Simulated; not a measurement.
# BSi2H4 at 6 levels of theory: results, times and hardware

BSi2H4 has 7 atoms, and is taken here as neutral and with spin multiplicity 2. A run at the CCSD(T)/def2-TZVPP level (171 basis functions) finished in 60 s, on 2 threads of an Arm Neoverse V2. Every run below took under five minutes.

Neighbour distances: Si–Si 2.19 Å, B–Si 1.93 to 2.34 Å, Si–H 1.50 Å, B–H 1.20 to 1.21 Å. Single points, computed with an electronic-structure code. Settings: def2-TZVPP (171 functions); unrestricted. Each run used 2 threads of an Arm Neoverse V2.

| Method | Energy (hartree) | Correlation energy (hartree) | Wall time | Notes |
| --- | --- | --- | --- | --- |
| PBE-D4 | −605.79896 | – | 3.9 s |  |
| r²SCAN-D4 | −606.06389 | – | 7.5 s |  |
| B3LYP-D4 | −606.18849 | – | 4.7 s |  |
| PBE0-D4 | −605.85563 | – | 4.8 s |  |
| ωB97M-V | −606.05778 | – | 15 s |  |
| CCSD(T) | −605.15675 | −0.39088 | 60 s | 11 frozen orbitals |

No ratio to PBE-D4 is drawn for the higher levels, because of different settings or searches for a lower state. ⟨S²⟩ of the unrestricted determinant reaches 1.24, against 0.75 for a pure spin state. The T1 diagnostic reaches 0.063, so coupled cluster is less dependable here than usual.

The CCSD(T) run was launched with `dft run in.yaml --threads 2 --pin off --events-out ev --progress --plain --max-ram 4352MiB`.

Times are wall-clock times, each measured once on a shared host, where other jobs can slow it. The times of the program are those of a development build of December 2026. Unless noted, its times include a search for a lower state from other starts. Results belong to these settings; their convergence is not shown here.
